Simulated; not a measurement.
# GaGeNH5: results and run times by method

GaGeNH5 has 8 atoms, and is taken here as neutral and with spin multiplicity 2. A run at the r²SCAN-D4/def2-SVP level (103 basis functions) took 3.9 s, on 2 threads of an Intel Xeon Platinum 8488C (Sapphire Rapids). Every run below took under ten seconds.

Neighbour distances include: Ga–Ge 2.88 Å, Ge–N 1.79 Å, Ga–N 1.92 Å, Ge–H 1.69 Å. Single points, run with an electronic-structure code. Settings: unrestricted. Each run used 2 threads of an Intel Xeon Platinum 8488C (Sapphire Rapids).
- r²SCAN-D4 (def2-SVP, 103 functions; no search from other starts): 3.9 s; energy −4058.93417 hartree
- HF (STO-3G, 46 functions): 4.8 s; energy −4009.32771 hartree

No ratio is drawn from the two times, since the runs differ in settings.

The r²SCAN-D4/def2-SVP run was launched with `dft run input.yaml --threads 2 --pin off --max-ram 4350MiB --events-out events.jsonl --progress --plain --runs-dir runs`.

Times are wall-clock times, each measured once on a host shared with other jobs, which makes it rough. The times of the program are those of a development build of December 2026. Unless noted, its times include a search for a lower state from other starts. Results belong to these settings; their convergence is not shown here.
